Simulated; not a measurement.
# What PBE and PBE0 cost for C3H9N6Yb

C3H9N6Yb has 19 atoms, and is taken here with a charge of −1 and with spin multiplicity 3, which need not be its ground state. A run at the PBE0-D4/def2-TZVP level (429 basis functions) took 5.6 min, on 4 threads of an Arm Neoverse V1. Every run below took under ten minutes.

Neighbour distances include: Yb–N 2.36 to 2.38 Å, Yb–C 2.74 to 2.76 Å, C–N 1.33 Å, N–H 1.02 Å. Single points, run with an electronic-structure code. Settings: def2-TZVP (429 functions); unrestricted; no search from other starts; core potential. Each one ran with 4 threads of an Arm Neoverse V1.

| Method | Energy (hartree) | Wall time | Notes |
| --- | --- | --- | --- |
| PBE-D4 | −1607.66242 | 88 s | started from an earlier run |
| BHLYP-D4 | −1606.90228 | 4.8 min | started from an earlier run |
| PBE0-D4 | −1607.28743 | 5.6 min |  |

No ratio to PBE-D4 is drawn for BHLYP-D4 or PBE0-D4, because of different settings or a start from an earlier run. The highest filled level lies above zero in at least one run, where the extra charge is then held only by the finite basis.

The PBE0-D4 run was launched with `dft run in.yaml --threads 4 --pin off --events-out ev --progress --plain --max-ram 6963MiB`.

Each time is the wall time of a single run on a host shared with other jobs, which makes it rough. The times of the program are those of a development build of December 2026. Results belong to these settings; their convergence is not shown here.
